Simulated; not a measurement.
Timings for CH8GeSn: r²SCAN50 and LC-ωPBE

CH8GeSn (SMILES [CH3][GeH2][SnH3]) has 11 atoms, and is taken here as neutral and with spin multiplicity 3, which need not be its ground state. A run at the LC-ωPBE/def2-mTZVPP level (131 basis functions) finished in 2.4 s, on 4 threads of an Arm Neoverse V2.

Neighbour distances include: Sn–Ge 2.60 Å, Ge–C 1.96 Å, Sn–H 1.71 Å, Ge–H 1.54 Å. Single point with forces, run with an electronic-structure code. Settings: def2-mTZVPP (131 functions); unrestricted; no search from other starts; core potential. LC-ωPBE took 2.4 s on 4 threads of an Arm Neoverse V2. Result: energy −2333.73558 hartree, dipole 2.23 D.

Another geometry was used too. Neighbour distances include: Sn–Ge 2.88 Å, Ge–C 2.18 Å, Sn–H 1.30 to 1.61 Å, Ge–H 1.75 to 1.77 Å. No bond of normal length joins CH7GeSn and H, which come within 1.42 Å. The geometry need not be a minimum. Single point with forces, run with an electronic-structure code. Settings: def2-SVP (112 functions); unrestricted; core potential. r²SCAN50-D3(BJ)-ATM took 6.0 s on 4 threads of an Arm Neoverse V2. Result: energy −2333.39006 hartree, dipole 1.17 D.

The LC-ωPBE/def2-mTZVPP run was launched with:
    dft run in.yaml --threads 4 --pin off --events-out ev --progress --plain --max-ram 10444MiB

Times are wall-clock times, each measured once on a host shared with other jobs, which makes it rough. The times of the program are those of a development build of December 2026. Unless noted, its times include a search for a lower state from other starts. Results belong to these settings; their convergence is not shown here.
